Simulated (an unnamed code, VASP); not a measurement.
# LiHf2Sb3: PBEsol and r²SCAN

The system is a crystal of composition LiHf2Sb3. A relaxation of cell and atoms at the r²SCAN+rVV10 level (6 atoms, 6×6×2 k mesh) needed 90 min in VASP, with 1 MPI rank on an AMD EPYC (Zen 5).

Starting cell: 6 atoms, space group P-3m1, edges of 4.018, 4.018 and 10.324 Å, angles of 90°, 90° and 120°, 24.05 Å³ per atom. Relaxation of cell and atoms, run with VASP 6.6.1. Settings: plane waves to 830 eV with PAW (Hf_pv, Li_sv, Sb); a 6×6×2 k mesh; no spin polarisation. r²SCAN+rVV10 took 90 min with 1 MPI rank on an AMD EPYC (Zen 5). Result: relaxed volume 24.75 Å³/atom, no gap.

The time of r²SCAN+rVV10 includes a first relaxation with PBE, which took 9.2 min.

Starting cell: 6 atoms, space group P-3m1, edges of 4.043, 4.043 and 9.896 Å, angles of 90°, 90° and 120°, 23.35 Å³ per atom. Relaxation of cell and atoms, computed with the unnamed code. Further output: fields on a grid. Settings: plane waves to 420 eV with PAW; a 6×6×2 k mesh; no spin polarisation; PBEsol. Result: relaxed volume 24.05 Å³/atom, no gap.

Each step of the r²SCAN+rVV10 run was launched with `mpirun -np 1 vasp_std > vasp.out`.

Each time is the wall time of a single run on a shared host, where other jobs can slow it. The unnamed code was a development build of December 2026. The results hold for the settings shown, and need not be converged.
